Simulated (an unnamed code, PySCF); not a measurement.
# Timings for C4H8O2: PBE, CCSD(T) and more

C4H8O2 has 14 atoms, and is taken here as neutral and with spin multiplicity 1. A run at the CCSD(T)/def2-SVP level (124 basis functions) needed 83 s in PySCF, on 4 threads of an Intel Xeon Platinum 8375C (Ice Lake).

Neighbour distances: C–O 1.20 to 1.45 Å, C–C 1.51 Å, C–H 1.09 to 1.10 Å. Single points, computed with PySCF 2.14.0. Settings: density fitting. Hardware for each run: 4 threads of an Intel Xeon Platinum 8375C (Ice Lake).

| Method | Basis | Energy (hartree) | Correlation energy (hartree) | HOMO–LUMO gap (eV) | Dipole (D) | Wall time | Notes |
| --- | --- | --- | --- | --- | --- | --- | --- |
| PBE-D4 | def2-TZVPP (298 functions) | −307.46278 | – | 5.51 | 2.11 | 35 s |  |
| SVWN5 | def2-TZVPP (298 functions) | −305.29295 | – | 5.41 | 2.15 | 20 s |  |
| r²SCAN-D4 | def2-TZVPP (298 functions) | −307.65870 | – | 6.11 | 2.16 | 43 s |  |
| B3LYP-D4 | def2-TZVPP (298 functions) | −307.84838 | – | 7.78 | 2.13 | 22 s |  |
| PBE0-D4 | def2-TZVPP (298 functions) | −307.48016 | – | 8.35 | 2.13 | 26 s |  |
| ωB97M-V | def2-TZVPP (298 functions) | −307.70032 | – | 13.06 | 2.10 | 72 s |  |
| B2PLYP | def2-TZVPP (298 functions) | −307.58220 | – | – | – | 15 s | 6 frozen orbitals |
| MP2 | def2-TZVPP (298 functions) | −307.13765 | −1.14474 | – | – | 3.9 s | 6 frozen orbitals |
| CCSD(T) | def2-SVP (124 functions) | −306.64200 | −1.00446 | – | – | 83 s | 6 frozen orbitals |

At the same numerical settings on the same kind of machine, ωB97M-V/def2-TZVPP took about 2.1 times as long as PBE-D4/def2-TZVPP, B2PLYP/def2-TZVPP about 0.42 times and MP2/def2-TZVPP about 0.11 times. A ratio under one can come from fewer iterations or a quieter host. No ratio to PBE-D4/def2-TZVPP is drawn for CCSD(T)/def2-SVP, since the runs differ in settings.

Neighbour distances: C–O 1.20 to 1.45 Å, C–C 1.51 Å, C–H 1.09 to 1.10 Å. Single points, run with the unnamed code. Settings: def2-TZVPP. Each run used 4 threads of an Intel Xeon at 2.5 GHz (Skylake/Cascade Lake).

| Method | Energy (hartree) | Notes |
| --- | --- | --- |
| PBE-D4 | −307.46257 |  |
| r²SCAN-D4 | −307.65859 |  |
| ωB97M-V | −307.70021 |  |
| B2PLYP | −307.58228 | 6 frozen orbitals |

The CCSD(T)/def2-SVP run was launched with `python input.py`.

Times are wall-clock times, each measured once on a shared host, where other jobs can slow it. The results hold for the settings shown, and need not be converged.
